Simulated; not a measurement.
K3AlCl6 at 2 levels of theory: results, times and hardware

The system is a crystal of composition K3AlCl6. A relaxation of cell and atoms at the r²SCAN+rVV10 level (10 atoms, 4×4×4 k mesh) took 2.5 min, on 4 threads of an Arm Neoverse N1. Every run below took under five minutes.

Starting cell: 10 atoms, space group R-3, edges of 7.162 Å, angles of 63°, 27.73 Å³ per atom. Relaxation of cell and atoms, computed with an electronic-structure code. Further output: fields on a grid. Settings: plane waves to 500 eV with PAW; a 4×4×4 k mesh; no spin polarisation. r²SCAN+rVV10 took 2.5 min on 4 threads of an Arm Neoverse N1. Result: relaxed volume 27.27 Å³/atom, gap 5.64 eV.

Starting cell: 10 atoms, space group R3, edges of 7.785 Å, angles of 55.5°, 29.84 Å³ per atom. Relaxation of cell and atoms, run with an electronic-structure code. Settings: plane waves to 420 eV with PAW; a 4×4×4 k mesh; no spin polarisation. PBEsol took 86 s on 4 threads of an Arm Neoverse N1. Result: relaxed volume 27.73 Å³/atom, gap 4.81 eV.

The r²SCAN+rVV10 run was launched with:
    dft run input.yaml --threads 4 --pin off --max-ram 4608MiB --backend cpu --events-out ev --progress --plain --runs-dir out

Each time is the wall time of a single run on a shared host, where other jobs can slow it. The times of the program are those of a development build of December 2026. Gaps are read on the k mesh, which can miss the band edges. The results hold for the settings shown, and need not be converged.
